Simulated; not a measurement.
# C6H14Mg: results and run times by method

C6H14Mg (SMILES C[CH](C)[Mg][CH](C)C) has 21 atoms, and is taken here as neutral and with spin multiplicity 1. A run at the CCSD(T)/def2-TZVPP level (414 basis functions) finished in 25 s, on one NVIDIA H100 GPU and 2 threads of an AMD EPYC 7R13 (Zen 3).

Neighbour distances: Mg–C 2.12 Å, C–C 1.53 Å, C–H 1.09 to 1.10 Å. Single points, run with an electronic-structure code. Hardware for each run: one NVIDIA H100 GPU and 2 threads of an AMD EPYC 7R13 (Zen 3).

| Method | Basis | Energy (hartree) | Correlation energy (hartree) | HOMO–LUMO gap (eV) | Dipole (D) | Wall time | Notes |
| --- | --- | --- | --- | --- | --- | --- | --- |
| LDA | def2-TZVPP (414 functions) | −433.97322 | – | 3.18 | – | 4.0 s |  |
| revPBE-D4 | def2-TZVPP (414 functions) | −437.12316 | – | 3.28 | – | 3.2 s |  |
| B97M-V | def2-TZVPP (414 functions) | −437.16035 | – | 3.47 | – | 4.9 s |  |
| r²SCAN-D4 | def2-TZVPP (414 functions) | −437.01764 | – | 3.79 | 0.54 | 3.5 s | also forces |
| HSE06-D4 | def2-TZVPP (414 functions) | −436.78210 | – | 4.25 | – | 8.1 s |  |
| PBE0-D4 | def2-TZVPP (414 functions) | −436.80391 | – | 4.99 | – | 3.6 s |  |
| r²SCAN0-D4 | def2-TZVPP (414 functions) | −436.99586 | – | 5.34 | – | 7.5 s |  |
| PBE-QIDH | def2-TZVPP (414 functions) | −436.72766 | – | – | – | 5.5 s | 7 frozen orbitals |
| MP2 | def2-QZVPP (825 functions) | −436.40883 | −1.38258 | – | – | 6.5 s | 7 frozen orbitals |
| RPA@PBE | def2-TZVPP (414 functions) | −437.07669 | −2.13357 | – | – | 6.0 s | 7 frozen orbitals |
| CCSD(T) | def2-TZVPP (414 functions) | −436.40801 | −1.40148 | – | – | 25 s | 7 frozen orbitals |

No ratio to LDA/def2-TZVPP is drawn for the higher levels, because of different settings or a GPU on a shared host.

The CCSD(T)/def2-TZVPP run was launched with `dft run in.yaml --threads 2 --pin off --events-out ev --progress --plain --max-ram 31744MiB --backend cuda --devices 0, --max-vram 18GiB`.

Times are wall-clock times, each measured once on a shared host, where other jobs can slow it. Other jobs may have used the GPU too. The times of the program are those of a development build of December 2026. Unless noted, its times include a search for a lower state from other starts. The results hold for the settings shown, and need not be converged.
